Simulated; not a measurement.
# Timings for Ga63GeP64: PBE, HSE06 and more

The system is a supercell of composition Ga63GeP64 with a charge of +1 per cell. A run at the HSE06 level (128 atoms, 1×1×1 shifted k mesh) took 1.7 min, on one NVIDIA H100 GPU and 4 threads of an AMD EPYC 7R13 (Zen 3), building on an earlier run.

Cell: 128 atoms, edges of 15.420 Å, angles of 60°, 20.25 Å³ per atom. Single points with forces, run with an electronic-structure code. Settings: no spin polarisation. Hardware for each run: one NVIDIA H100 GPU and 4 threads of an AMD EPYC 7R13 (Zen 3).

| Method | Basis | k mesh | Gap (eV) | Largest force (eV/Å) | Wall time | Notes |
| --- | --- | --- | --- | --- | --- | --- |
| PBE | PAW (an earlier set), 420 eV | 2×2×2 shifted | 1.48 | 0.044 | 45 s | started from an earlier run; also populations and analysis of states |
| r²SCAN | PAW (an earlier set), 500 eV | 2×2×2 shifted | 1.77 | 0.034 | 21 s |  |
| HSE06 | PAW (an earlier set), 420 eV | 1×1×1 shifted | 2.27 | 0.126 | 1.7 min | started from an earlier run; also populations and analysis of states |

No ratio to PBE is drawn for r²SCAN or HSE06, since the runs differ in settings.

Each time is the wall time of a single run on a shared host, where other jobs can slow it. Other jobs may have used the GPU too. The times of the program are those of a development build of December 2026. Gaps lie between the cell's highest filled and lowest empty level on the k mesh. The results hold for the settings shown, and need not be converged.
